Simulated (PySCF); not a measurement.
# BSi2PNH9 at 5 levels of theory: results, times and hardware

BSi2PNH9 (SMILES BN([SiH3])[SiH2]P) has 14 atoms, and is taken here as neutral and with spin multiplicity 1. An NMR calculation at the B3LYP/pcSseg-1 level (151 basis functions) finished in 14 s in PySCF, on 1 thread of an Arm Neoverse V1.

Neighbour distances include: Si–P 2.27 Å, Si–N 1.77 to 1.78 Å, B–N 1.41 Å, P–H 1.43 Å. NMR calculations, run with PySCF 2.14.0 (with in-house routines). Settings: pcSseg-1 (151 functions); density fitting. Each one ran with 1 thread of an Arm Neoverse V1.

| Method | Mean H shielding (ppm) | HOMO–LUMO gap (eV) | Wall time |
| --- | --- | --- | --- |
| OPBE | 26.69 | 5.25 | 21 s |
| PBE | 26.62 | 5.10 | 21 s |
| B3LYP | 27.04 | 6.73 | 14 s |
| B97-2 | 27.02 | 6.95 | 14 s |
| PBE0 | 26.81 | 7.17 | 14 s |

With matching settings and hardware, B3LYP took about 0.67 times as long as PBE. A ratio under one can come from fewer iterations or a quieter host. No ratio to PBE is drawn for B97-2 or PBE0, because of possibly different loads on the hosts.

Times are wall-clock times, each measured once on a shared host, where other jobs can slow it. Results belong to these settings; their convergence is not shown here.
